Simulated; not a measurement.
# MgH2: results and run times by method

The system is a periodic cell of composition MgH2. A run at the HSE06 level (72 atoms, 1×1×1 k mesh) needed 21 s, on 8 threads of an Arm Neoverse V2. Every run below took under a minute.

Cell: 72 atoms, space group P4_2/mnm, edges of 9.124, 9.124 and 9.062 Å, angles of 90°, 10.48 Å³ per atom. Single points with forces and field gradients, run with an electronic-structure code. Settings: a 1×1×1 k mesh; no spin polarisation. Each one ran with 8 threads of an Arm Neoverse V2.
- PBE (plane waves to 420 eV with PAW): 1.4 s; gap 5.13 eV, largest force 0.003 eV/Å
- r²SCAN (plane waves to 500 eV with PAW): 3.9 s; gap 5.65 eV, largest force 0.021 eV/Å
- HSE06 (plane waves to 420 eV with PAW): 21 s; largest force 0.017 eV/Å
- PBE0 (plane waves to 420 eV with PAW): 22 s; largest force 0.016 eV/Å

On like hardware and at like settings, PBE0 took about 15 times as long as PBE. No ratio to PBE is drawn for r²SCAN, since the runs differ in settings. At one k point in this cell, the results of HSE06 and PBE0 may be off.

The HSE06 run was launched with `dft run input.yaml --threads 8 --pin off --max-ram 16384MiB --backend cpu --events-out ev --progress --plain --runs-dir out`.

Times are wall-clock times, each measured once on a host shared with other jobs, which makes it rough. The times of the program are those of a development build of December 2026. Gaps are read on the k mesh, which can miss the band edges. The results hold for the settings shown, and need not be converged.
